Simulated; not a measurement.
AuBi2 at 2 levels of theory: results, times and hardware

The system is a crystal of composition AuBi2. A relaxation of cell and atoms at the r²SCAN level (3 atoms, 10×10×10 k mesh) took 67 s, on 1 thread of an Arm Neoverse V1. Every run below took under five minutes.

Starting cell: 3 atoms, space group Fm-3m, edges of 4.977 Å, angles of 60°, 29.05 Å³ per atom. Relaxation of cell and atoms, computed with an electronic-structure code. Settings: plane waves to 500 eV with PAW; a 10×10×10 k mesh; no spin polarisation. r²SCAN took 67 s on 1 thread of an Arm Neoverse V1. Result: relaxed volume 28.93 Å³/atom, no gap.

Starting cell: 3 atoms, space group Fm-3m, edges of 4.931 Å, angles of 60°, 28.27 Å³ per atom. Relaxation of cell and atoms, run with an electronic-structure code. Further output: fields on a grid. Settings: plane waves to 420 eV with PAW; a 10×10×10 k mesh; no spin polarisation. PBEsol took 30 s on 1 thread of an Arm Neoverse V1. Result: relaxed volume 28.15 Å³/atom, no gap.

The r²SCAN run was launched with:
    dft run input.yaml --threads 1 --pin off --max-ram 2560MiB --backend cpu --events-out ev --progress --plain --runs-dir out

Times are wall-clock times, each measured once on a host shared with other jobs, which makes it rough. The times of the program are those of a development build of December 2026. Results belong to these settings; their convergence is not shown here.
